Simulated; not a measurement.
The cost of calculations on C3H11BO2Si

C3H11BO2Si (SMILES CCB(OC)O[SiH3]) has 18 atoms, and is taken here as neutral and with spin multiplicity 1. A run at the CCSD(T)/def2-SVP level (157 basis functions) needed 50 s, on 4 threads of an Arm Neoverse V1. Every run below took under a minute.

Neighbour distances include: Si–O 1.67 Å, C–O 1.41 Å, B–O 1.36 to 1.38 Å, C–C 1.53 Å. Single points, run with an electronic-structure code. Hardware for each run: 4 threads of an Arm Neoverse V1.

Method   Basis                       Energy (hartree)  Correlation energy (hartree)  Wall time  Notes
MP2      def2-TZVPP (382 functions)  −584.85079        −1.21748                      12 s       11 frozen orbitals
CCSD(T)  def2-SVP (157 functions)    −584.27123        −1.08327                      50 s       11 frozen orbitals

No ratio is drawn from the two times, since the runs differ in settings.

Another geometry was used too. Neighbour distances include: Si–O 1.61 Å, C–O 1.41 Å, B–O 1.34 to 1.35 Å, C–C 1.53 Å. Single point, run with an electronic-structure code. Settings: def2-SVP (157 functions); no search from other starts. r²SCAN-D4 took 2.6 s on 4 threads of an Arm Neoverse V1. Result: energy −585.35000 hartree.

The CCSD(T)/def2-SVP run was launched with:
    dft run input.yaml --threads 4 --pin off --max-ram 7830MiB --events-out events.jsonl --progress --plain --runs-dir runs

Times are wall-clock times, each measured once on a host shared with other jobs, which makes it rough. The times of the program are those of a development build of December 2026. Unless noted, its times include a search for a lower state from other starts. The results hold for the settings shown, and need not be converged.
